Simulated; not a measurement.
# What PBE and CAM-B3LYP cost for C2H6AlFO2

C2H6AlFO2 (SMILES COC(F)[O][AlH2]) has 12 atoms, and is taken here as neutral and with spin multiplicity 1. A geometry optimisation at the CAM-B3LYP-D4/def2-SVP level (118 basis functions) took 2.0 min, on 2 threads of an Arm Neoverse V1. Every run below took under five minutes.

Neighbour distances at the start include: Al–O 1.85 Å, C–F 1.32 Å, C–O 1.39 to 1.47 Å, Al–H 1.59 to 1.60 Å. Geometry optimisations, run with an electronic-structure code. Settings: def2-SVP (118 functions).
- PBE-D4: 62 s on 4 threads of an Arm Neoverse N1; energy −571.77080 hartree, dipole 3.60 D
- CAM-B3LYP-D4: 2.0 min on 2 threads of an Arm Neoverse V1; energy −572.16085 hartree, dipole 3.92 D

No ratio is drawn from the two times, since the runs differ in hardware and settings.

The CAM-B3LYP-D4 run was launched with `dft run input.yaml --threads 2 --pin off --max-ram 3072MiB --backend cpu --events-out ev --progress --plain --runs-dir out`.

Times are wall-clock times, each measured once on a host shared with other jobs, which makes it rough. The program was a development build of December 2026, and later builds may differ in speed. Unless noted, its times include a search for a lower state from other starts. Results belong to these settings; their convergence is not shown here.
